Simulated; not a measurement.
# C7H6OS: results and run times by method

C7H6OS (SMILES CC#CC1=CC(=O)CS1) has 15 atoms, and is taken here as neutral and with spin multiplicity 1. A run at the r²SCAN-D4/def2-SVP level (160 basis functions) finished in 3.3 s, on 4 threads of an Arm Neoverse V1.

Neighbour distances: C–S 1.75 to 1.81 Å, C–O 1.21 Å, C–C 1.21 to 1.53 Å, C–H 1.08 to 1.09 Å. Single points, computed with an electronic-structure code. Hardware for each run: 4 threads of an Arm Neoverse V1.
- r²SCAN-D4 (def2-SVP, 160 functions; no search from other starts): 3.3 s; energy −743.10370 hartree
- HF (STO-3G, 55 functions): 0.46 s; energy −732.25306 hartree

No ratio is drawn from the two times, since the runs differ in settings.

The r²SCAN-D4/def2-SVP run was launched with `dft run input.yaml --threads 4 --pin off --max-ram 7830MiB --events-out events.jsonl --progress --plain --runs-dir runs`.

Times are wall-clock times, each measured once on a shared host, where other jobs can slow it. The times of the program are those of a development build of December 2026. Unless noted, its times include a search for a lower state from other starts. Results belong to these settings; their convergence is not shown here.
